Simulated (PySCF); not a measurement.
# The cost of calculations on AsP3O3

AsP3O3 has 7 atoms, and is taken here as neutral and with spin multiplicity 1. A run at the MP2/6-31G* level (128 basis functions) took 2.1 min in PySCF, on 1 thread of an Intel Xeon at 2.7 GHz. Every run below took under five minutes.

Neighbour distances: As–O 1.79 Å, P–P 2.28 Å, P–O 1.65 Å. Single points, computed with PySCF 2.14.0. Hardware for each run: 1 thread of an Intel Xeon at 2.7 GHz.

| Method | Basis | Energy (hartree) | Correlation energy (hartree) | HOMO–LUMO gap (eV) | Dipole (D) | Wall time | Notes |
| --- | --- | --- | --- | --- | --- | --- | --- |
| BLYP | 6-311G** (176 functions) | −3485.77797 | – | 3.47 | 0.51 | 2.2 min | also forces |
| HF | def2-SVP (128 functions) | −3480.28221 | – | 11.65 | 0.69 | 33 s | also forces |
| B3LYP | 6-31G* (128 functions) | −3485.41836 | – | 5.08 | 0.58 | 1.9 min | also forces |
| PBE0 | def2-SVP (128 functions) | −3484.04362 | – | 5.64 | 0.77 | 82 s | also forces |
| B2PLYP | 3-21G (88 functions) | −3467.32447 | – | – | – | 27 s | 27 frozen orbitals |
| MP2 | 6-31G* (128 functions) | −3481.81970 | −1.10918 | – | – | 2.1 min | 27 frozen orbitals; also forces |

With matching settings and hardware, MP2/6-31G* took about 1.1 times as long as B3LYP/6-31G*. No ratio to B3LYP/6-31G* is drawn for B2PLYP/3-21G, since the runs differ in settings.

The MP2/6-31G* run was launched with `OMP_NUM_THREADS=1 python input.py`.

Each time is the wall time of a single run on a shared host, where other jobs can slow it. Results belong to these settings; their convergence is not shown here.
